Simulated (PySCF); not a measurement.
# C13H11NOS2: results and run times by method

C13H11NOS2 (SMILES Cc1[nH]c(=S)sc1C(=O)C=Cc1ccccc1) has 28 atoms, and is taken here as neutral and with spin multiplicity 1. An NMR calculation at the B3LYP/pcSseg-1 level (358 basis functions) finished in 3.3 min in PySCF, on 1 thread of an Intel Xeon Platinum 8375C (Ice Lake).

Neighbour distances include: C–S 1.63 to 1.77 Å, C–O 1.22 Å, C–N 1.36 Å, C–C 1.34 to 1.48 Å. NMR calculations, run with PySCF 2.14.0 (with in-house routines). Settings: pcSseg-1 (358 functions); density fitting. Each run used 1 thread of an Intel Xeon Platinum 8375C (Ice Lake).
- PBE: 5.0 min; mean C shielding 49.3 ppm, mean H shielding 25.24 ppm, HOMO–LUMO gap 1.93 eV
- B3LYP: 3.3 min; mean C shielding 44.8 ppm, mean H shielding 25.42 ppm, HOMO–LUMO gap 3.24 eV
- PBE0: 5.5 min; mean C shielding 50.7 ppm, mean H shielding 25.20 ppm, HOMO–LUMO gap 3.58 eV

No ratio to PBE is drawn for B3LYP or PBE0, because of possibly different loads on the hosts. A busy host probably lengthened the run of PBE0.

Each time is the wall time of a single run on a shared host, where other jobs can slow it. Results belong to these settings; their convergence is not shown here.
